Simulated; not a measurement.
# The cost of calculations on Al2H8O7

Al2H8O7 has 17 atoms, and is taken here with a charge of +1 and with spin multiplicity 2. A run at the PBE0-D4/def2-TZVP level (339 basis functions) took 32 s, on 4 threads of an Arm Neoverse V2. Every run below took under a minute.

Neighbour distances: Al–Al 2.88 Å, Al–O 1.73 to 2.08 Å, O–H 0.97 to 0.99 Å. Single points, computed with an electronic-structure code. Settings: def2-TZVP (339 functions); unrestricted; no search from other starts. Each run used 4 threads of an Arm Neoverse V2.

| Method | Energy (hartree) | Wall time | Notes |
| --- | --- | --- | --- |
| PBE-D4 | −1015.80310 | 8.5 s | started from an earlier run |
| PBE0-D4 | −1015.81303 | 32 s |  |

No ratio is drawn from the two times, since the runs differ in settings.

The PBE0-D4 run was launched with `dft run in.yaml --threads 4 --pin off --events-out ev --progress --plain --max-ram 4787MiB`.

Times are wall-clock times, each measured once on a shared host, where other jobs can slow it. The times of the program are those of a development build of December 2026. Results belong to these settings; their convergence is not shown here.
